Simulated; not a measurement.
# BeH2I at 2 levels of theory: results, times and hardware

The system is a crystal of composition BeH2I. A run at the r²SCAN level (4 atoms, 12×12×6 k mesh) needed 79 s, on 1 thread of an AMD EPYC 7R43 (Zen 3). Every run below took under five minutes.

Cell: 4 atoms, space group Cm, edges of 3.921, 3.921 and 6.577 Å, angles of 116.6°, 116.6° and 54.3°, 17.74 Å³ per atom. Single points with forces and stress, run with an electronic-structure code. Settings: a 12×12×6 k mesh; no spin polarisation. Each one ran with 1 thread of an AMD EPYC 7R43 (Zen 3).

| Method | Basis | Gap (eV) | Pressure (GPa) | Largest force (eV/Å) | Wall time | Notes |
| --- | --- | --- | --- | --- | --- | --- |
| PBE | PAW, 420 eV | none | 0.0 | 0.007 | 2.7 min | also bands on a path, DOS, Bader charges, populations and fields on a grid |
| r²SCAN | PAW, 500 eV | none | −0.3 | 0.053 | 79 s |  |

No ratio is drawn from the two times, since the runs differ in settings.

The r²SCAN run was launched with `dft run input.yaml --threads 1 --pin off --max-ram 2560MiB --backend cpu --events-out ev --progress --plain --runs-dir out`.

Times are wall-clock times, each measured once on a shared host, where other jobs can slow it. The times of the program are those of a development build of December 2026. Results belong to these settings; their convergence is not shown here.
